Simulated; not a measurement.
What LDA and CCSD(T) cost for CH6In2O

CH6In2O has 10 atoms, and is taken here as neutral and with spin multiplicity 1. A run at the CCSD(T)/def2-TZVPP level (246 basis functions) needed 6.0 s, on one NVIDIA H100 GPU and 2 threads of an AMD EPYC 7R13 (Zen 3). Every run below took under a minute.

Neighbour distances include: In–In 3.24 Å, In–O 2.09 to 2.28 Å, In–C 2.10 to 2.22 Å, In–H 1.70 to 1.73 Å. Single points, run with an electronic-structure code. Settings: core potential.

Method        Basis                       Energy (hartree)  Correlation energy (hartree)  HOMO–LUMO gap (eV)  Dipole (D)  Wall time  Hardware                                            Notes
LDA           def2-TZVPP (246 functions)  −495.67634        –                             3.43                –           1.8 s      2 threads, AMD EPYC 7R13 (Zen 3)
BLYP-D4       def2-TZVPP (246 functions)  −497.13428        –                             3.40                –           3.7 s      2 threads, AMD EPYC 7R13 (Zen 3)
B97M-V        def2-TZVPP (246 functions)  −497.24151        –                             3.74                –           12 s       2 threads, AMD EPYC 7R13 (Zen 3)
r²SCAN-D4     def2-TZVPP (246 functions)  −497.33459        –                             3.99                3.74        7.0 s      2 threads, AMD EPYC 7R13 (Zen 3)                    also forces
CAM-B3LYP-D4  def2-TZVPP (246 functions)  −497.16610        –                             7.29                –           6.0 s      2 threads, AMD EPYC 7R13 (Zen 3)
HSE06-D4      def2-TZVPP (246 functions)  −497.11309        –                             4.53                –           5.5 s      2 threads, AMD EPYC 7R13 (Zen 3)
PBE0-D4       def2-TZVPP (246 functions)  −497.12273        –                             5.27                –           4.7 s      2 threads, AMD EPYC 7R13 (Zen 3)
B2PLYP        def2-TZVPP (246 functions)  −496.73210        –                             –                   –           10 s       2 threads, AMD EPYC 7R13 (Zen 3)                    10 frozen orbitals
MP2           def2-QZVPP (458 functions)  −496.11449        −1.42829                      –                   –           4.2 s      1 × NVIDIA H100 + 2 threads, AMD EPYC 7R13 (Zen 3)  10 frozen orbitals
RPA@PBE       def2-TZVPP (246 functions)  −496.14593        −1.53942                      –                   –           10 s       2 threads, AMD EPYC 7R13 (Zen 3)                    10 frozen orbitals
CCSD(T)       def2-TZVPP (246 functions)  −495.74340        −1.06576                      –                   –           6.0 s      1 × NVIDIA H100 + 2 threads, AMD EPYC 7R13 (Zen 3)  10 frozen orbitals

With matching settings and hardware, PBE0-D4/def2-TZVPP took about 2.6 times as long as LDA/def2-TZVPP, B2PLYP/def2-TZVPP about 5.5 times and RPA@PBE/def2-TZVPP about 5.5 times. No ratio to LDA/def2-TZVPP is drawn for r²SCAN-D4/def2-TZVPP, MP2/def2-QZVPP or CCSD(T)/def2-TZVPP, since the runs differ in hardware or settings.

The CCSD(T)/def2-TZVPP run was launched with:
    dft run in.yaml --threads 2 --pin off --events-out ev --progress --plain --max-ram 22528MiB --backend cuda --devices 0, --max-vram 18GiB

Each time is the wall time of a single run on a host shared with other jobs, which makes it rough. Other jobs may have used the GPU too. The program was a development build of December 2026, and later builds may differ in speed. Unless noted, its times include a search for a lower state from other starts. The results hold for the settings shown, and need not be converged.
